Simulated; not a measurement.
# BSiHOF at 2 levels of theory: results, times and hardware

BSiHOF (SMILES F[Si]1BO1) has 5 atoms, and is taken here as neutral and with spin multiplicity 2. A run at the CCSD(T)/def2-SVP level (65 basis functions) needed 5.7 s, on 1 thread of an Intel Xeon Platinum 8375C (Ice Lake).

Neighbour distances include: Si–F 1.64 Å, Si–O 1.88 Å, B–Si 2.15 Å, B–O 1.29 Å. Single points, run with an electronic-structure code. Settings: unrestricted. Hardware for each run: 1 thread of an Intel Xeon Platinum 8375C (Ice Lake).
- MP2 (def2-TZVPP, 149 functions; 8 frozen orbitals): 3.9 s; energy −489.30915 hartree, correlation energy −0.66233 hartree
- CCSD(T) (def2-SVP, 65 functions; 8 frozen orbitals): 5.7 s; energy −488.84216 hartree, correlation energy −0.55673 hartree

No ratio is drawn from the two times, since the runs differ in settings.

The CCSD(T)/def2-SVP run was launched with `dft run input.yaml --threads 1 --pin off --max-ram 2610MiB --events-out events.jsonl --progress --plain --runs-dir runs`.

Each time is the wall time of a single run on a shared host, where other jobs can slow it. The program was a development build of December 2026, and later builds may differ in speed. Unless noted, its times include a search for a lower state from other starts. Results belong to these settings; their convergence is not shown here.
